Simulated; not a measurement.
# AgGa15N16: results and run times by method

The system is a supercell of composition AgGa15N16 with a charge of −1 per cell. A run at the HSE06 level (32 atoms, 1×1×1 shifted k mesh) took 13 s, on one NVIDIA H100 GPU and 4 threads of an AMD EPYC 7R13 (Zen 3). Every run below took under a minute.

Cell: 32 atoms, edges of 6.365, 6.365 and 10.371 Å, angles of 90°, 90° and 120°, 11.37 Å³ per atom. Single points with forces, populations and analysis of states, computed with an electronic-structure code. Settings: a 1×1×1 shifted k mesh; spin-polarised; symmetry off.
- r²SCAN (plane waves to 500 eV with PAW): 30 s on 4 threads of an AMD EPYC 7R13 (Zen 3); gap 0.62 eV, largest force 0.246 eV/Å, net moment 1.00 μB
- HSE06 (plane waves to 420 eV with PAW): 13 s on one NVIDIA H100 GPU and 4 threads of an AMD EPYC 7R13 (Zen 3); gap 1.65 eV, largest force 0.230 eV/Å, net moment 1.00 μB

No cost ratio is given, since the runs differ in hardware and settings. At one k point in this cell, the results of HSE06 may be off.

The HSE06 run was launched with `dft run in.yaml --threads 4 --pin off --max-ram 42750MiB --runs-dir r --events-out ev --progress --plain --backend cuda --devices 0, --max-vram 37GiB`.

Each time is the wall time of a single run on a host shared with other jobs, which makes it rough. Other jobs may have used the GPU too. The program was a development build of December 2026, and later builds may differ in speed. With spin, its times can include a search for a lower state. Gaps lie between the cell's highest filled and lowest empty level on the k mesh. The 1×1×1 mesh is coarse, and a denser one would cost more. Results belong to these settings; their convergence is not shown here.
